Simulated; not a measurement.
# Timings for CH3AlOSb: HF and r²SCAN

CH3AlOSb has 7 atoms, and is taken here with a charge of −1 and with spin multiplicity 1. A run at the r²SCAN-D4/def2-SVPD level (123 basis functions) needed 2.3 s, on 2 threads of an Intel Xeon Platinum 8488C (Sapphire Rapids). Every run below took under ten seconds.

Neighbour distances include: Al–Sb 2.67 Å, C–Sb 1.98 Å, Al–O 1.78 Å, Al–C 2.38 Å. Single points, run with an electronic-structure code. Each one ran with 2 threads of an Intel Xeon Platinum 8488C (Sapphire Rapids).
- r²SCAN-D4 (def2-SVPD, 123 functions; no search from other starts; core potential): 2.3 s; energy −597.72886 hartree, HOMO–LUMO gap 2.92 eV
- HF (STO-3G, 49 functions): 0.49 s; energy −6603.27169 hartree

No ratio is drawn from the two times, since the runs differ in settings.

The r²SCAN-D4/def2-SVPD run was launched with `dft run input.yaml --threads 2 --pin off --max-ram 4350MiB --events-out events.jsonl --progress --plain --runs-dir runs`.

Each time is the wall time of a single run on a host shared with other jobs, which makes it rough. The program was a development build of December 2026, and later builds may differ in speed. Unless noted, its times include a search for a lower state from other starts. The results hold for the settings shown, and need not be converged.
